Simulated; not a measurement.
# How long does CCSD(T) take for GaSi2H7O3?

GaSi2H7O3 (SMILES [OH][Ga]([O][SiH3])[O][SiH3]) has 13 atoms, and is taken here as neutral and with spin multiplicity 1. A run at the CCSD(T)/def2-SVP level (145 basis functions) took 27 s, on 4 threads of an Arm Neoverse V1. Every run below took under a minute.

Neighbour distances: Ga–O 1.76 to 1.77 Å, Si–O 1.63 to 1.64 Å, Si–H 1.48 to 1.49 Å, O–H 0.96 Å. Single points, computed with an electronic-structure code. Each run used 4 threads of an Arm Neoverse V1.

| Method | Basis | Energy (hartree) | Correlation energy (hartree) | HOMO–LUMO gap (eV) | Dipole (D) | Wall time | Notes |
| --- | --- | --- | --- | --- | --- | --- | --- |
| BLYP-D4 | def2-TZVPP (323 functions) | −2734.05439 | – | 4.89 | – | 4.3 s |  |
| revPBE-D4 | def2-TZVPP (323 functions) | −2733.68686 | – | 5.02 | – | 4.0 s |  |
| B97M-V | def2-TZVPP (323 functions) | −2733.42302 | – | 5.45 | – | 16 s |  |
| r²SCAN-D4 | def2-TZVPP (323 functions) | −2733.84127 | – | 5.62 | 1.19 | 10 s | also forces |
| HSE06-D4 | def2-TZVPP (323 functions) | −2733.24827 | – | 6.54 | – | 9.0 s |  |
| PBE0-D4 | def2-TZVPP (323 functions) | −2733.27278 | – | 7.32 | – | 8.0 s |  |
| ωB97X-V | def2-TZVPP (323 functions) | −2733.66920 | – | 11.79 | – | 18 s |  |
| B2PLYP | def2-TZVPP (323 functions) | −2733.26777 | – | – | – | 14 s | 22 frozen orbitals |
| MP2 | def2-TZVPP (323 functions) | −2731.28178 | −1.18526 | – | – | 8.0 s | 22 frozen orbitals |
| RPA@PBE | def2-TZVPP (323 functions) | −2731.89666 | −1.90779 | – | – | 12 s | 22 frozen orbitals |
| CCSD(T) | def2-SVP (145 functions) | −2730.36859 | −1.02728 | – | – | 27 s | 22 frozen orbitals |

At the same numerical settings on the same kind of machine, B2PLYP/def2-TZVPP took about 3.3 times as long as BLYP-D4/def2-TZVPP, MP2/def2-TZVPP about 1.9 times and RPA@PBE/def2-TZVPP about 2.7 times. No ratio to BLYP-D4/def2-TZVPP is drawn for r²SCAN-D4/def2-TZVPP or CCSD(T)/def2-SVP, since the runs differ in settings.

The CCSD(T)/def2-SVP run was launched with `dft run in.yaml --threads 4 --pin off --events-out ev --progress --plain --max-ram 11315MiB`.

Times are wall-clock times, each measured once on a host shared with other jobs, which makes it rough. The program was a development build of December 2026, and later builds may differ in speed. Unless noted, its times include a search for a lower state from other starts. Results belong to these settings; their convergence is not shown here.
